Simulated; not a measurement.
# What PBE and PBE0 cost for SnGe3

SnGe3 has 4 atoms, and is taken here as neutral and with spin multiplicity 3, which need not be its ground state. A run at the PBE0-D4/def2-TZVP level (194 basis functions) finished in 9.5 s, on 4 threads of an Arm Neoverse V2. Every run below took under a minute.

Neighbour distances: Sn–Ge 2.67 Å, Ge–Ge 2.43 to 2.95 Å. Single points, computed with an electronic-structure code. Settings: def2-TZVP (194 functions); unrestricted; no search from other starts; core potential. Each one ran with 4 threads of an Arm Neoverse V2.

| Method | Energy (hartree) | Wall time | Notes |
| --- | --- | --- | --- |
| PBE-D4 | −6444.42471 | 4.0 s | started from an earlier run |
| r²SCAN-D4 | −6445.39695 | 11 s | started from an earlier run |
| PBE0-D4 | −6444.56880 | 9.5 s |  |

No ratio to PBE-D4 is drawn for r²SCAN-D4 or PBE0-D4, because of different settings or a start from an earlier run.

The PBE0-D4 run was launched with `dft run in.yaml --threads 4 --pin off --events-out ev --progress --plain --max-ram 4787MiB`.

Each time is the wall time of a single run on a host shared with other jobs, which makes it rough. The times of the program are those of a development build of December 2026. The results hold for the settings shown, and need not be converged.
